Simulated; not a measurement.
# The cost of calculations on C2H2FSe

C2H2FSe (SMILES FCC#[Se+]) has 6 atoms, and is taken here with a charge of +1 and with spin multiplicity 3, which need not be its ground state. A run at the PBE0/def2-TZVPD level (189 basis functions) finished in 55 s, on 2 threads of an Arm Neoverse V1. Every run below took under a minute.

Neighbour distances: C–Se 1.63 Å, C–F 1.35 Å, C–C 1.46 Å, C–H 1.11 Å. Single point, computed with an electronic-structure code. Settings: def2-TZVPD (189 functions); unrestricted. PBE0 took 55 s on 2 threads of an Arm Neoverse V1. Result: energy −2577.91717 hartree.

Another geometry was used too. Neighbour distances: C–Se 1.62 Å, C–F 1.36 Å, C–C 1.43 Å, C–H 1.11 Å. Single point, computed with an electronic-structure code. Settings: def2-SVP (84 functions); unrestricted; no search from other starts. r²SCAN-D4 took 4.2 s on 2 threads of an Arm Neoverse V1. Result: energy −2577.79084 hartree.

The PBE0/def2-TZVPD run was launched with `dft run input.yaml --threads 2 --pin off --max-ram 4350MiB --events-out events.jsonl --progress --plain --runs-dir runs`.

Times are wall-clock times, each measured once on a host shared with other jobs, which makes it rough. The times of the program are those of a development build of December 2026. Unless noted, its times include a search for a lower state from other starts. The results hold for the settings shown, and need not be converged.
